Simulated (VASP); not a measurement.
# How long does r²SCAN take for BiH?

The system is a crystal of composition BiH. A run at the r²SCAN level (2 atoms, 6×6×6 k mesh) took 30 s in VASP, with 1 MPI rank on an Intel Xeon 6975P-C (Granite Rapids). Every run below took under a minute.

Cell: 2 atoms, space group Fm-3m, edges of 3.636 Å, angles of 60°, 17.00 Å³ per atom. Single point, computed with VASP 6.6.1. Settings: plane waves to 520 eV with PAW (Bi_d, H); a 14×14×14 k mesh; no spin polarisation. PBE took 53 s with 1 MPI rank on an Intel Xeon Platinum 8259CL (Cascade Lake). Result: no gap, pressure 0.0 GPa.

Another cell: 2 atoms, space group Fm-3m, edges of 3.790 Å, angles of 60°, 19.24 Å³ per atom. Single point, run with VASP 6.6.1. Settings: plane waves to 550 eV with PAW (Bi_d, H); a 6×6×6 k mesh; no spin polarisation. r²SCAN took 30 s with 1 MPI rank on an Intel Xeon 6975P-C (Granite Rapids). Result: no gap, pressure −4.2 GPa.

The time of r²SCAN includes a first step with PBE, which took 7.9 s.

Each step of the r²SCAN run was launched with `mpirun -np 1 vasp_std > vasp.out`.

Times are wall-clock times, each measured once on a host shared with other jobs, which makes it rough. The results hold for the settings shown, and need not be converged.
